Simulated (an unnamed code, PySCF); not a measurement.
# How long does CCSD(T) take for CH9NOSi2?

CH9NOSi2 (SMILES C[SiH](O)[SiH2]N) has 14 atoms, and is taken here as neutral and with spin multiplicity 1. A run at the CCSD(T)/def2-TZVPP level (303 basis functions) finished in 11 min in the unnamed code, on 4 threads of an Arm Neoverse V2.

Neighbour distances include: Si–Si 2.35 Å, Si–O 1.66 Å, Si–N 1.75 Å, Si–C 1.86 Å. Single points, run with the unnamed code. Hardware for each run: 4 threads of an Arm Neoverse V2.

| Method | Basis | Energy (hartree) | Correlation energy (hartree) | HOMO–LUMO gap (eV) | Dipole (D) | Wall time | Notes |
| --- | --- | --- | --- | --- | --- | --- | --- |
| LDA | def2-TZVPP (303 functions) | −748.92962 | – | 4.72 | – | 1.6 s |  |
| revPBE-D4 | def2-TZVPP (303 functions) | −752.50943 | – | 4.90 | – | 2.4 s |  |
| B97M-V | def2-TZVPP (303 functions) | −752.48127 | – | 5.33 | – | 10 s |  |
| r²SCAN-D4 | def2-TZVPP (303 functions) | −752.51551 | – | 5.47 | 1.79 | 5.5 s | also forces |
| HSE06-D4 | def2-TZVPP (303 functions) | −752.20435 | – | 6.13 | – | 4.0 s |  |
| PBE0-D4 | def2-TZVPP (303 functions) | −752.22746 | – | 6.90 | – | 3.8 s |  |
| r²SCANh-D4 | def2-TZVPP (303 functions) | −752.50404 | – | 6.20 | – | 6.5 s |  |
| B2PLYP | def2-TZVPP (303 functions) | −752.28350 | – | – | – | 6.5 s | 13 frozen orbitals |
| MP2 | def2-QZVPP (581 functions) | −751.44526 | −0.95182 | – | – | 26 s | 13 frozen orbitals |
| RPA@PBE | def2-TZVPP (303 functions) | −751.89971 | −1.49828 | – | – | 6.5 s | 13 frozen orbitals |
| CCSD(T) | def2-TZVPP (303 functions) | −751.44228 | −0.97554 | – | – | 11 min | 13 frozen orbitals |

With matching settings and hardware, B2PLYP/def2-TZVPP took about 4.2 times as long as LDA/def2-TZVPP, RPA@PBE/def2-TZVPP about 4.2 times and CCSD(T)/def2-TZVPP about 440 times. No ratio to LDA/def2-TZVPP is drawn for r²SCAN-D4/def2-TZVPP or MP2/def2-QZVPP, since the runs differ in settings.

Another geometry was used too. Neighbour distances include: Si–Si 2.34 Å, Si–O 1.69 Å, Si–N 1.74 Å, Si–C 1.88 Å. NMR calculations, run with PySCF 2.14.0 (with in-house routines). Settings: pcSseg-1 (144 functions); density fitting. Hardware for each run: 1 thread of an Arm Neoverse V2.

| Method | Mean C shielding (ppm) | Mean H shielding (ppm) | HOMO–LUMO gap (eV) |
| --- | --- | --- | --- |
| PBE | 177.7 | 29.27 | 4.87 |
| B3LYP | 177.3 | 29.53 | 6.68 |

The CCSD(T)/def2-TZVPP run was launched with `dft run in.yaml --threads 4 --pin off --events-out ev --progress --plain --max-ram 10444MiB`.

Each time is the wall time of a single run on a host shared with other jobs, which makes it rough. The unnamed code was a development build of December 2026, and later builds may differ in speed. Unless noted, its times include a search for a lower state from other starts. Results belong to these settings; their convergence is not shown here.
